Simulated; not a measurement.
# The cost of calculations on C6H9P

C6H9P (SMILES CP1C=CCC=C1) has 16 atoms, and is taken here as neutral and with spin multiplicity 1. A run at the CCSD(T)/def2-SVP level (147 basis functions) finished in 29 s, on 4 threads of an Arm Neoverse V1. Every run below took under a minute.

Neighbour distances: C–P 1.83 to 1.87 Å, C–C 1.34 to 1.50 Å, C–H 1.10 to 1.11 Å. Single points, computed with an electronic-structure code. Hardware for each run: 4 threads of an Arm Neoverse V1.

| Method | Basis | Energy (hartree) | Correlation energy (hartree) | Wall time | Notes |
| --- | --- | --- | --- | --- | --- |
| MP2 | def2-TZVPP (354 functions) | −574.37552 | −1.12833 | 11 s | 11 frozen orbitals |
| CCSD(T) | def2-SVP (147 functions) | −573.90484 | −1.03269 | 29 s | 11 frozen orbitals |

No cost ratio is given, since the runs differ in settings.

Another geometry was used too. Neighbour distances: C–P 1.82 to 1.86 Å, C–C 1.33 to 1.50 Å, C–H 1.08 to 1.10 Å. Single point, computed with an electronic-structure code. Settings: def2-SVP (147 functions); no search from other starts. r²SCAN-D4 took 2.1 s on 4 threads of an Arm Neoverse V1. Result: energy −574.92255 hartree.

The CCSD(T)/def2-SVP run was launched with `dft run input.yaml --threads 4 --pin off --max-ram 7830MiB --events-out events.jsonl --progress --plain --runs-dir runs`.

Each time is the wall time of a single run on a host shared with other jobs, which makes it rough. The times of the program are those of a development build of December 2026. Unless noted, its times include a search for a lower state from other starts. Results belong to these settings; their convergence is not shown here.
